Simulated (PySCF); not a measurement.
# What CAM-B3LYP and PBE0 cost for C4H7AlF2

C4H7AlF2 has 14 atoms, and is taken here as neutral and with spin multiplicity 1. An NMR calculation at the PBE0/pcSseg-1 level (161 basis functions) finished in 82 s in PySCF, on 1 thread of an Intel Xeon at 2.5 GHz. Every run below took under five minutes.

Neighbour distances include: Al–F 1.98 Å, Al–C 2.04 Å, C–F 1.34 to 1.38 Å, C–C 1.32 to 1.55 Å. NMR calculation with field gradients, computed with PySCF 2.14.0 (with in-house routines). Settings: pcSseg-1 (161 functions); density fitting; continuum solvent, dimethylsulfoxide. CAM-B3LYP took 27 s on 1 thread of an Intel Xeon Platinum 8488C (Sapphire Rapids). Result: mean C shielding 96.8 ppm, mean H shielding 28.58 ppm, HOMO–LUMO gap 9.75 eV.

Another geometry was used too. Neighbour distances include: Al–F 1.97 Å, Al–C 2.04 Å, C–F 1.34 to 1.38 Å, C–C 1.32 to 1.55 Å. NMR calculation with field gradients, computed with PySCF 2.14.0 (with in-house routines). Settings: pcSseg-1 (161 functions); density fitting. PBE0 took 82 s on 1 thread of an Intel Xeon at 2.5 GHz. Result: mean C shielding 100.5 ppm, mean H shielding 28.46 ppm, HOMO–LUMO gap 7.37 eV.

Each time is the wall time of a single run on a host shared with other jobs, which makes it rough. Results belong to these settings; their convergence is not shown here.
